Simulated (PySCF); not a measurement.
# What PBE and PBE0 cost for C4H5N2

C4H5N2 (SMILES Cn1c[c-]nc1) has 11 atoms, and is taken here with a charge of −1 and with spin multiplicity 1. A run at the PBE0-D3(BJ)/ma-def2-TZVP level (240 basis functions) took 18 s in PySCF, on 1 thread of an Arm Neoverse N1. Every run below took under a minute.

Neighbour distances: C–N 1.31 to 1.43 Å, C–C 1.39 Å, C–H 1.09 to 1.11 Å. Single points, computed with PySCF 2.14.0 (with in-house routines). Settings: ma-def2-TZVP (240 functions); density fitting. Each run used 1 thread of an Arm Neoverse N1.

| Method | Energy (hartree) | HOMO–LUMO gap (eV) | Wall time |
| --- | --- | --- | --- |
| OPBE | −264.85292 | 0.36 | 42 s |
| PBE-D3(BJ) | −264.65392 | 0.56 | 40 s |
| PBE0-D3(BJ) | −264.66100 | 2.16 | 18 s |

On like hardware and at like settings, PBE0-D3(BJ) took about 0.44 times as long as PBE-D3(BJ). A ratio under one can come from fewer iterations or a quieter host. The highest filled level lies above zero in at least one run, where the extra charge is then held only by the finite basis.

Times are wall-clock times, each measured once on a shared host, where other jobs can slow it. The results hold for the settings shown, and need not be converged.
